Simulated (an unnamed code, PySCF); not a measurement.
# How long does CCSD(T) take for C6HF5?

C6HF5 (SMILES Fc1cc(F)c(F)c(F)c1F) has 12 atoms, and is taken here as neutral and with spin multiplicity 1. A run at the CCSD(T)/cc-pVTZ level (333 basis functions) took 89 s in the unnamed code, on 8 threads of an Intel Xeon Platinum 8375C (Ice Lake).

Neighbour distances: C–F 1.33 to 1.34 Å, C–C 1.38 to 1.39 Å, C–H 1.08 Å. Single points, run with the unnamed code.

| Method | Basis | Energy (hartree) | Dipole (D) | Wall time | Hardware | Notes |
| --- | --- | --- | --- | --- | --- | --- |
| PBE-D4 | def2-TZVPP | −727.99112 | 1.17 | 9.8 s | 4 threads, Arm Neoverse N1 | also forces |
| r²SCAN-D4 | def2-TZVPP | −728.39448 | 1.25 | 19 s | 4 threads, Arm Neoverse N1 | also forces |
| B3LYP-D4 | def2-TZVPP | −728.73252 | 1.35 | 21 s | 4 threads, Arm Neoverse N1 | also forces |
| PBE0-D4 | def2-TZVPP | −727.98848 | 1.33 | 21 s | 4 threads, Arm Neoverse N1 | also forces |
| ωB97M-V | def2-TZVPP | −728.53457 | 1.34 | 46 s | 4 threads, Arm Neoverse N1 | also forces |
| B2PLYP | def2-TZVPP | −728.25814 | – | 34 s | 4 threads, Arm Neoverse N1 |  |
| MP2 | cc-pVTZ-DK (333 functions) | −727.86325 | – | 24 s | 4 threads, Arm Neoverse N1 | scalar-relativistic |
| CCSD(T) | cc-pVDZ (148 functions) | −726.71694 | – | 27 s | 4 threads, Arm Neoverse N1 |  |
| CCSD(T) | cc-pVTZ (333 functions) | −727.43343 | – | 89 s | 8 threads, Intel Xeon Platinum 8375C (Ice Lake) |  |

With matching settings and hardware, r²SCAN-D4/def2-TZVPP took about 1.9 times as long as PBE-D4/def2-TZVPP, and ωB97M-V/def2-TZVPP about 4.7 times. No ratio to PBE-D4/def2-TZVPP is drawn for some of the others, since the runs differ in hardware or settings.

Another geometry was used too. Neighbour distances: C–F 1.32 to 1.33 Å, C–C 1.38 to 1.39 Å, C–H 1.08 Å. NMR calculations, computed with PySCF 2.14.0 (with in-house routines). Settings: pcSseg-2 (410 functions); density fitting. Hardware for each run: 2 threads of an Intel Xeon at 2.5 GHz.

| Method | Mean C shielding (ppm) | Mean H shielding (ppm) | HOMO–LUMO gap (eV) |
| --- | --- | --- | --- |
| KT3 | 46.4 | 24.97 | 4.72 |
| B97-2 | 41.6 | 24.76 | 6.37 |

With matching settings and hardware, B97-2 took about as long as KT3.

The CCSD(T)/cc-pVTZ run was launched with `dft run input.yaml --threads 8 --pin off --max-ram 23552MiB --backend cpu --events-out ev --progress --plain --runs-dir out`.

Times are wall-clock times, each measured once on a host shared with other jobs, which makes it rough. The times of the unnamed code are those of a development build of December 2026. Unless noted, its times include a search for a lower state from other starts. Results belong to these settings; their convergence is not shown here.
